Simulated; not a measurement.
What PBE and CCSD(T) cost for AlH6O4F

AlH6O4F has 12 atoms, and is taken here as neutral and with spin multiplicity 1. A run at the CCSD(T)/def2-TZVPP level (281 basis functions) needed 3.5 min, on 8 threads of an Arm Neoverse V2. Every run below took under five minutes.

Neighbour distances: Al–F 1.67 Å, Al–O 1.70 to 1.90 Å, O–H 0.95 to 1.02 Å. No bond of normal length joins AlH4O3F and H2O, which come within 1.54 Å. The geometry need not be a minimum. Single points, run with an electronic-structure code. Each run used 8 threads of an Arm Neoverse V2.

Method     Basis                       Energy (hartree)  Correlation energy (hartree)  HOMO–LUMO gap (eV)  Wall time  Notes
LDA        def2-TZVPP (281 functions)  −643.38347        –                             –                   0.80 s
PBE-D4     def2-TZVPP (281 functions)  −646.69005        –                             –                   1.1 s
B97M-V     def2-TZVPP (281 functions)  −647.04577        –                             –                   4.7 s
r²SCAN-D4  def2-TZVPP (281 functions)  −647.03196        –                             –                   2.3 s
HF         STO-3G (40 functions)       −636.03364        –                             –                   0.10 s
B3LYP-D4   def2-TZVPP (281 functions)  −647.28240        –                             –                   1.7 s
PBE0-D4    def2-TZVPP (281 functions)  −646.71207        –                             8.46                1.9 s
ωB97M-V    def2-TZVPP (281 functions)  −647.10709        –                             –                   4.7 s
PBE-QIDH   def2-TZVPP (281 functions)  −646.57920        –                             –                   3.5 s      10 frozen orbitals
MP2        def2-QZVPP (535 functions)  −646.24519        −1.46119                      –                   14 s       10 frozen orbitals
RPA@PBE    def2-TZVPP (281 functions)  −646.72412        −2.03856                      –                   4.1 s      10 frozen orbitals
CCSD(T)    def2-TZVPP (281 functions)  −646.15949        −1.40315                      –                   3.5 min    10 frozen orbitals

With matching settings and hardware, PBE-QIDH/def2-TZVPP took about 3.1 times as long as PBE-D4/def2-TZVPP, RPA@PBE/def2-TZVPP about 3.5 times and CCSD(T)/def2-TZVPP about 180 times. No ratio to PBE-D4/def2-TZVPP is drawn for MP2/def2-QZVPP, since the runs differ in settings.

The CCSD(T)/def2-TZVPP run was launched with:
    dft run in.yaml --threads 8 --pin off --events-out ev --progress --plain --max-ram 19148MiB

Times are wall-clock times, each measured once on a host shared with other jobs, which makes it rough. The program was a development build of December 2026, and later builds may differ in speed. Unless noted, its times include a search for a lower state from other starts. The results hold for the settings shown, and need not be converged.
